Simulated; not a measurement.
# Timings for CH8BN2: HF and r²SCAN

CH8BN2 (SMILES [BH3-][NH2+][CH]N) has 12 atoms, and is taken here as neutral and with spin multiplicity 2. A run at the r²SCAN-D4/def2-SVP level (96 basis functions) needed 2.9 s, on 2 threads of an Arm Neoverse V1. Every run below took under ten seconds.

Neighbour distances include: C–N 1.40 to 1.43 Å, B–N 1.68 Å, N–H 1.01 to 1.02 Å, C–H 1.08 Å. Single points, computed with an electronic-structure code. Settings: unrestricted. Hardware for each run: 2 threads of an Arm Neoverse V1.

| Method | Basis | Energy (hartree) | Wall time | Notes |
| --- | --- | --- | --- | --- |
| r²SCAN-D4 | def2-SVP (96 functions) | −176.96635 | 2.9 s | no search from other starts |
| HF | STO-3G (28 functions) | −173.84832 | 0.14 s |  |

No cost ratio is given, since the runs differ in settings.

The r²SCAN-D4/def2-SVP run was launched with `dft run input.yaml --threads 2 --pin off --max-ram 4350MiB --events-out events.jsonl --progress --plain --runs-dir runs`.

Times are wall-clock times, each measured once on a host shared with other jobs, which makes it rough. The program was a development build of December 2026, and later builds may differ in speed. Unless noted, its times include a search for a lower state from other starts. Results belong to these settings; their convergence is not shown here.
